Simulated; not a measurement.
# Timings for C5Ge: PBE, B2PLYP and more

C5Ge has 6 atoms, and is taken here with a charge of +1 and with spin multiplicity 2. A run at the B2PLYP/def2-TZVP level (203 basis functions) finished in 52 s, on 4 threads of an Arm Neoverse V1, building on an earlier run. Every run below took under a minute.

Neighbour distances: Ge–C 1.84 Å, C–C 1.29 to 1.31 Å. Single points, run with an electronic-structure code. Settings: def2-TZVP (203 functions); unrestricted; no search from other starts. Each run used 4 threads of an Arm Neoverse V1.
- PBE-D4 (started from an earlier run): 29 s; energy −2266.48570 hartree
- PBE0-D4: 52 s; energy −2266.51640 hartree
- B2PLYP (14 frozen orbitals; started from an earlier run): 52 s; energy −2266.48505 hartree

No ratio to PBE-D4 is drawn for PBE0-D4 or B2PLYP, because of different settings or a start from an earlier run. ⟨S²⟩ of the unrestricted determinant reaches 1.16, against 0.75 for a pure spin state.

The B2PLYP run was launched with `dft run in.yaml --threads 4 --pin off --events-out ev --progress --plain --max-ram 4787MiB`.

Each time is the wall time of a single run on a shared host, where other jobs can slow it. The times of the program are those of a development build of December 2026. The results hold for the settings shown, and need not be converged.
